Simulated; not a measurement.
# InSiH4OCl3: results and run times by method

InSiH4OCl3 (SMILES Cl[SiH2][OH+][InH-]([Cl])[Cl]) has 10 atoms, and is taken here as neutral and with spin multiplicity 1. A run at the CCSD(T)/def2-SVP level (132 basis functions) took 28 s, on 2 threads of an Intel Xeon Platinum 8375C (Ice Lake). Every run below took under a minute.

Neighbour distances include: In–Cl 2.37 to 2.38 Å, In–O 2.32 Å, Si–Cl 2.06 Å, Si–O 1.71 Å. Single points, computed with an electronic-structure code. Settings: core potential. Each one ran with 2 threads of an Intel Xeon Platinum 8375C (Ice Lake).

| Method | Basis | Energy (hartree) | Correlation energy (hartree) | Wall time | Notes |
| --- | --- | --- | --- | --- | --- |
| MP2 | def2-TZVPP (305 functions) | −1935.36591 | −1.21944 | 23 s | 25 frozen orbitals |
| CCSD(T) | def2-SVP (132 functions) | −1934.31806 | −0.85309 | 28 s | 25 frozen orbitals |

No cost ratio is given, since the runs differ in settings.

Another geometry was used too. Neighbour distances include: In–Cl 2.29 Å, In–O 2.49 Å, Si–Cl 1.99 Å, Si–O 1.66 Å. Single point, run with an electronic-structure code. Settings: def2-SVP (132 functions); no search from other starts; core potential. r²SCAN-D4 took 2.6 s on 2 threads of an Intel Xeon Platinum 8375C (Ice Lake). Result: energy −1937.38548 hartree, HOMO–LUMO gap 5.87 eV.

The CCSD(T)/def2-SVP run was launched with `dft run input.yaml --threads 2 --pin off --max-ram 6090MiB --events-out events.jsonl --progress --plain --runs-dir runs`.

Times are wall-clock times, each measured once on a host shared with other jobs, which makes it rough. The program was a development build of December 2026, and later builds may differ in speed. Unless noted, its times include a search for a lower state from other starts. Results belong to these settings; their convergence is not shown here.
